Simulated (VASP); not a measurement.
# The cost of calculations on ZnAl31HO48

The system is a supercell of composition ZnAl31HO48 with a charge of +1 per cell. A run at the r²SCAN level (81 atoms, 1×1×1 k mesh) needed 10 min in VASP, on one NVIDIA H100 GPU and 1 MPI rank on an AMD EPYC 7R13 (Zen 3).

Cell: 81 atoms, edges of 10.361 Å, angles of 55.3°, 8.65 Å³ per atom. Single points with forces, stress and populations, run with VASP 6.6.1. Settings: a 1×1×1 k mesh; spin-polarised; total moment held. Each run used one NVIDIA H100 GPU and 1 MPI rank on an AMD EPYC 7R13 (Zen 3).

| Method | Basis | Largest force (eV/Å) | Net moment (μB) | Wall time | Notes |
| --- | --- | --- | --- | --- | --- |
| PBE | PAW (Al, H, O, Zn), 520 eV | 0.082 | 1.00 | 4.2 min | also fields on a grid |
| r²SCAN | PAW (Al, H, O, Zn), 580 eV | 0.309 | 1.00 | 10 min |  |

No ratio is drawn from the two times, since the runs differ in settings. The time of r²SCAN includes a first step with PBE, which took 3.4 min. A busy host probably lengthened the runs of PBE and r²SCAN.

Each step of the r²SCAN run was launched with `mpirun -np 1 vasp_gam > vasp.out`.

Each time is the wall time of a single run on a host shared with other jobs, which makes it rough. Other jobs may have used the GPU too. The 1×1×1 mesh is coarse, and a denser one would cost more. Results belong to these settings; their convergence is not shown here.
